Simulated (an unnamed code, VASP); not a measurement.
# SnIBr: results and run times by method

The system is a slab of composition SnIBr. A run at the HSE06 level (3 atoms, 6×6×1 k mesh) needed 3.8 min in the unnamed code, on 4 threads of an Arm Neoverse V2.

Cell: 3 atoms, edges of 4.278, 4.278 and 30.722 Å, angles of 90°, 90° and 120°. Single points with forces, stress and bands on a path, computed with the unnamed code. Settings: no spin polarisation. Each one ran with 4 threads of an Arm Neoverse V2.

| Method | Basis | k mesh | Gap (eV) | Largest force (eV/Å) | Wall time | Notes |
| --- | --- | --- | --- | --- | --- | --- |
| PBE | PAW, 420 eV | 12×12×1 | 2.36 | 0.074 | 11 s | also fields on a grid |
| r²SCAN | PAW, 500 eV | 12×12×1 | 2.54 | 0.001 | 18 s |  |
| HF | PAW, 420 eV | 6×6×1 | 7.95 | 0.429 | 7.3 min |  |
| HSE06 | PAW, 420 eV | 6×6×1 | 3.00 | 0.061 | 3.8 min | also fields on a grid |
| PBE0 | PAW, 420 eV | 6×6×1 | 3.68 | 0.062 | 3.4 min |  |

No ratio to PBE is drawn for r²SCAN, HSE06 or PBE0, since the runs differ in settings.

The cell is the same as above. Single points with forces and stress, computed with VASP 6.6.1. Settings: no spin polarisation.

| Method | Basis | k mesh | Gap (eV) | Largest force (eV/Å) | Notes |
| --- | --- | --- | --- | --- | --- |
| PBE | PAW (Br, I, Sn_d), 400 eV | 12×12×1 | 2.36 | 0.076 | also fields on a grid |
| r²SCAN | PAW (Br, I, Sn_d), 440 eV | 6×6×1 | 2.55 | 0.005 |  |
| PBE0 | PAW (Br, I, Sn_d), 400 eV | 6×6×1 | 3.69 | 0.065 | also fields on a grid |

Another structure of this composition, at the start: 3 atoms, edges of 4.328, 4.328 and 30.722 Å, angles of 90°, 90° and 120°. Relaxations of the atoms and part of the cell, computed with the unnamed code. Settings: a 6×6×1 k mesh; no spin polarisation. Hardware for each run: 4 threads of an Arm Neoverse V2.

| Method | Basis | Gap (eV) | Wall time | Notes |
| --- | --- | --- | --- | --- |
| LDA | PAW, 420 eV | 2.05 | 13 s |  |
| r²SCAN | PAW, 500 eV | 2.55 | 42 s | also fields on a grid |

No cost ratio is given, since the runs differ in settings.

The HSE06 run was launched with `dft run input.yaml --threads 4 --pin off --max-ram 5529MiB --backend cpu --events-out ev --progress --plain --runs-dir out`.

Times are wall-clock times, each measured once on a host shared with other jobs, which makes it rough. The unnamed code was a development build of December 2026, and later builds may differ in speed. Gaps lie between the cell's highest filled and lowest empty level on the k mesh. The results hold for the settings shown, and need not be converged.
